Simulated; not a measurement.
AlBSiAsH2: results and run times by method

AlBSiAsH2 has 6 atoms, and is taken here with a charge of −1 and with spin multiplicity 1. A run at the r²SCAN-D4/def2-SVPD level (122 basis functions) took 2.5 s, on 2 threads of an Arm Neoverse V1. Every run below took under ten seconds.

Neighbour distances: B–As 1.77 Å, Al–Si 2.37 Å, B–Si 1.90 Å, Al–H 1.67 Å. Single points, run with an electronic-structure code. Hardware for each run: 2 threads of an Arm Neoverse V1.

Method     Basis                      Energy (hartree)  Wall time  Notes
r²SCAN-D4  def2-SVPD (122 functions)  −2793.28132       2.5 s      no search from other starts
HF         STO-3G (43 functions)      −2759.13437       0.24 s

No ratio is drawn from the two times, since the runs differ in settings.

The r²SCAN-D4/def2-SVPD run was launched with:
    dft run input.yaml --threads 2 --pin off --max-ram 4350MiB --events-out events.jsonl --progress --plain --runs-dir runs

Each time is the wall time of a single run on a host shared with other jobs, which makes it rough. The times of the program are those of a development build of December 2026. Unless noted, its times include a search for a lower state from other starts. Results belong to these settings; their convergence is not shown here.
